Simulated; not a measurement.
LiSiNH3Cl: results and run times by method

LiSiNH3Cl has 7 atoms, and is taken here as neutral and with spin multiplicity 1. A run at the CCSD(T)/pcseg-1 level (74 basis functions) needed 4.8 s, on 1 thread of an Intel Xeon at 2.7 GHz.

Neighbour distances include: Si–Cl 2.04 Å, Si–N 1.71 Å, Li–Cl 2.39 Å, Li–Si 2.54 Å. Single points, computed with an electronic-structure code. Settings: pcseg-1 (74 functions). Each one ran with 1 thread of an Intel Xeon at 2.7 GHz.

Method           Energy (hartree)  Correlation energy (hartree)  Wall time  Notes
PBE              −813.29794        –                             2.5 s
SVWN5            −810.49840        –                             1.8 s
B97M-V           −813.52739        –                             8.1 s
HF               −811.99187        –                             1.2 s
B3LYP-D4         −813.78254        –                             2.6 s
HSE06-D3(BJ)     −813.34479        –                             2.8 s
PBE0-D3(BJ)-ATM  −813.36396        –                             3.3 s
B2PLYP           −813.36169        –                             3.6 s      11 frozen orbitals
MP2              −812.39936        −0.40750                      1.3 s      11 frozen orbitals
RPA@PBE          −812.64213        −0.68351                      4.5 s      11 frozen orbitals
CCSD(T)          −812.44855        −0.45668                      4.8 s      11 frozen orbitals

On like hardware and at like settings, B2PLYP took about 1.4 times as long as B3LYP-D4, and MP2 about 0.52 times. A ratio under one can come from fewer iterations or a quieter host. No ratio to B3LYP-D4 is drawn for RPA@PBE or CCSD(T), because of different settings or searches for a lower state. MP2 gives 89 % of the correlation energy of CCSD(T).

The CCSD(T) run was launched with:
    dft run job.yaml --threads 1 --pin off --max-ram 2610MiB --events-out events.jsonl --progress --plain --runs-dir runs

Times are wall-clock times, each measured once on a shared host, where other jobs can slow it. The program was a development build of December 2026, and later builds may differ in speed. Unless noted, its times include a search for a lower state from other starts. The results hold for the settings shown, and need not be converged.
